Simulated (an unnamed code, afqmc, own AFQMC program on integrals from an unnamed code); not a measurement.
# How long does AFQMC/HF take for H2Br?

H2Br has 3 atoms, and is taken here as neutral and with spin multiplicity 2. A run at the AFQMC/HF/cc-pVTZ level (71 basis functions) needed 51 s in afqmc, on one NVIDIA H100 GPU and 2 threads of an AMD EPYC 7R13 (Zen 3), building on an earlier run.

Neighbour distances: Br–H 1.66 Å. No bond of normal length joins H and HBr, which come within 0.93 Å. The geometry need not be a minimum. Single points, computed with the unnamed code.

| Method | Basis | Energy (hartree) | Correlation energy (hartree) | Hardware | Notes |
| --- | --- | --- | --- | --- | --- |
| PBE | 6-31G (33 functions) | −2574.50537 | – | 1 thread, Arm Neoverse V1 | unrestricted |
| B97M-V | 6-31G (33 functions) | −2574.42197 | – | 1 thread, Arm Neoverse V1 | unrestricted |
| r²SCAN | 6-31G (33 functions) | −2574.86733 | – | 1 thread, Arm Neoverse V1 | unrestricted |
| HF | 6-31G (33 functions) | −2573.12454 | – | 1 thread, Arm Neoverse V1 | unrestricted |
| B3LYP | 6-31G (33 functions) | −2574.93198 | – | 1 thread, Arm Neoverse V1 | unrestricted |
| PBE0 | 6-31G (33 functions) | −2574.59665 | – | 1 thread, Arm Neoverse V1 | unrestricted |
| ωB97M-V | 6-31G (33 functions) | −2574.73745 | – | 1 thread, Arm Neoverse V1 | unrestricted |
| B2PLYP | 6-31G (33 functions) | −2574.43187 | – | 1 thread, Arm Neoverse V1 | 14 frozen orbitals; unrestricted |
| MP2 | cc-pVDZ (37 functions) | −2573.60570 | −0.15586 | 1 thread, Arm Neoverse N1 | 9 frozen orbitals; restricted open-shell |
| RPA@PBE | 6-31G (33 functions) | −2573.21871 | −0.10788 | 1 thread, Arm Neoverse V1 | 14 frozen orbitals; unrestricted |
| MRCISD+Q(3,3) | 6-31G (33 functions) | −2573.18628 | – | 1 thread, Arm Neoverse V1 | frozen core; restricted open-shell |
| CCSD(T) | 6-31G (33 functions) | −2573.18668 | −0.06214 | 1 thread, Arm Neoverse V1 | 14 frozen orbitals; unrestricted |
| CCSD(T) | def2-QZVPP (149 functions) | −2573.77482 | −0.23175 | 1 × NVIDIA H100 + 1 thread, AMD EPYC 7R13 (Zen 3) | 14 frozen orbitals; unrestricted |
| CCSDT | 6-31G (33 functions) | −2573.18682 | −0.07177 | 1 thread, Arm Neoverse N1 | 14 frozen orbitals; restricted open-shell; also forces |
| CCSDT(Q) | 6-31G (33 functions) | −2573.18684 | −0.06229 | 1 thread, Arm Neoverse V1 | 14 frozen orbitals; unrestricted |
| CCSDTQ | cc-pVDZ (37 functions) | −2573.61572 | −0.15496 | 1 × NVIDIA H100 + 2 threads, AMD EPYC 7R13 (Zen 3) | 14 frozen orbitals; unrestricted |
| full CI | 6-31G (33 functions) | −2573.18683 | – | 1 thread, Arm Neoverse V1 | 14 frozen orbitals; restricted open-shell |

No ratio to PBE/6-31G is drawn for the higher levels, because of different hardware or settings or searches for a lower state. CCSDT(Q)/6-31G lies 0.16 millihartree below CCSD(T)/6-31G.

The geometry is the same as above. Single point, computed with afqmc (an in-house AFQMC program). Settings: cc-pVTZ (71 functions); unrestricted; 9 correlated electrons; integrals made beforehand. AFQMC/HF (phaseless, with the HF trial state; statistical error 0.58 millihartree) took 51 s on one NVIDIA H100 GPU and 2 threads of an AMD EPYC 7R13 (Zen 3). Result: energy −2573.75123 hartree.

The AFQMC/HF/cc-pVTZ run was launched with `afqmc ham --method phaseless --trial hf --walkers 4000 --populations 20 --least-time 40 --time-step 0.005 --steps-per-block 20 --equilibration-blocks 112 --max-blocks 4000 --target-error 0.0009000000000000001 --factor-cut 1e-05 --start spin_pure --seed 5824 --taylor-order 6`.

Each time is the wall time of a single run on a shared host, where other jobs can slow it. Other jobs may have used the GPU too. The results hold for the settings shown, and need not be converged.
